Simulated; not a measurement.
# The cost of calculations on C3H10Si3

C3H10Si3 (SMILES [SiH3]C1=C[SiH2]C[SiH2]1) has 16 atoms, and is taken here as neutral and with spin multiplicity 1. A run at the CCSD(T)/def2-SVP level (146 basis functions) needed 19 s, on 4 threads of an Arm Neoverse V1.

Neighbour distances: Si–C 1.88 to 1.90 Å, C–C 1.36 Å, Si–H 1.49 to 1.50 Å, C–H 1.10 Å. Single points, computed with an electronic-structure code. Each one ran with 4 threads of an Arm Neoverse V1.

| Method | Basis | Energy (hartree) | Correlation energy (hartree) | Wall time | Notes |
| --- | --- | --- | --- | --- | --- |
| MP2 | def2-TZVPP (359 functions) | −987.15831 | −0.85893 | 11 s | 18 frozen orbitals |
| CCSD(T) | def2-SVP (146 functions) | −986.66826 | −0.80567 | 19 s | 18 frozen orbitals |

No ratio is drawn from the two times, since the runs differ in settings.

Another geometry was used too. Neighbour distances: Si–C 1.88 to 1.91 Å, C–C 1.34 Å, Si–H 1.47 Å, C–H 1.08 to 1.09 Å. Single point, run with an electronic-structure code. Settings: def2-SVP (146 functions); no search from other starts. r²SCAN-D4 took 2.4 s on 4 threads of an Arm Neoverse V1. Result: energy −988.28950 hartree.

The CCSD(T)/def2-SVP run was launched with `dft run input.yaml --threads 4 --pin off --max-ram 7830MiB --events-out events.jsonl --progress --plain --runs-dir runs`.

Each time is the wall time of a single run on a host shared with other jobs, which makes it rough. The times of the program are those of a development build of December 2026. Unless noted, its times include a search for a lower state from other starts. Results belong to these settings; their convergence is not shown here.
